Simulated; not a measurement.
# Timings for Mo2P2: PBE, RPA@HF and more

Mo2P2 has 4 atoms, and is taken here with a charge of −1 and with spin multiplicity 2. A run at the RPA@HF/def2-mTZVP level (110 basis functions) finished in 61 s, on 4 threads of an Arm Neoverse V2. Every run below took under five minutes.

Neighbour distances: Mo–Mo 2.11 Å, Mo–P 2.18 to 2.62 Å. Single points, run with an electronic-structure code. Settings: unrestricted; core potential. Each run used 4 threads of an Arm Neoverse V2.

| Method | Basis | Energy (hartree) | Correlation energy (hartree) | Wall time | Notes |
| --- | --- | --- | --- | --- | --- |
| PBE-D4 | def2-TZVPD (166 functions) | −818.96176 | – | 15 s | no search from other starts; started from an earlier run |
| r²SCAN-D4 | def2-TZVPD (166 functions) | −819.19919 | – | 29 s | no search from other starts; started from an earlier run |
| PBE0-D4 | def2-TZVPD (166 functions) | −818.88431 | – | 16 s | no search from other starts; started from an earlier run |
| RPA@HF | def2-mTZVP (110 functions) | −817.20554 | −0.73128 | 61 s | 10 frozen orbitals |

No ratio to PBE-D4/def2-TZVPD is drawn for r²SCAN-D4/def2-TZVPD, PBE0-D4/def2-TZVPD or RPA@HF/def2-mTZVP, because of different settings or a start from an earlier run. The highest filled level lies above zero in at least one run, where the extra charge is then held only by the finite basis. ⟨S²⟩ of the unrestricted determinant reaches 4.45, against 0.75 for a pure spin state.

The RPA@HF/def2-mTZVP run was launched with `dft run in.yaml --threads 4 --pin off --events-out ev --progress --plain --max-ram 3916MiB`.

Times are wall-clock times, each measured once on a host shared with other jobs, which makes it rough. The times of the program are those of a development build of December 2026. Unless noted, its times include a search for a lower state from other starts. Results belong to these settings; their convergence is not shown here.
